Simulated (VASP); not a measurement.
# Timings for Au2Cd: PBE and r²SCAN

The system is a crystal of composition Au2Cd. A run at the r²SCAN level (6 atoms, 6×6×6 k mesh) finished in 3.3 min in VASP, with 1 MPI rank on an AMD EPYC (Zen 5). Every run below took under ten minutes.

Starting cell: 6 atoms, space group Fd-3m, edges of 5.574 Å, angles of 60°, 20.41 Å³ per atom. Relaxation of cell and atoms, run with VASP 6.6.1. Settings: plane waves to 600 eV with PAW (Au, Cd); an 8×8×8 k mesh; no spin polarisation. PBE took 5.7 min with 1 MPI rank on an Intel Xeon Platinum 8375C (Ice Lake). Result: relaxed volume 20.30 Å³/atom, no gap.

Another cell: 6 atoms, space group Fd-3m, edges of 5.378 Å, angles of 60°, 18.34 Å³ per atom. Single point with fields on a grid, run with VASP 6.6.1. Settings: plane waves to 550 eV with PAW (Au, Cd); a 6×6×6 k mesh; no spin polarisation. r²SCAN took 3.3 min with 1 MPI rank on an AMD EPYC (Zen 5). Result: no gap, pressure 10.3 GPa.

The time of r²SCAN includes a first step with PBE, which took 58 s.

Each step of the r²SCAN run was launched with `mpirun -np 1 vasp_std > vasp.out`.

Times are wall-clock times, each measured once on a shared host, where other jobs can slow it. Results belong to these settings; their convergence is not shown here.
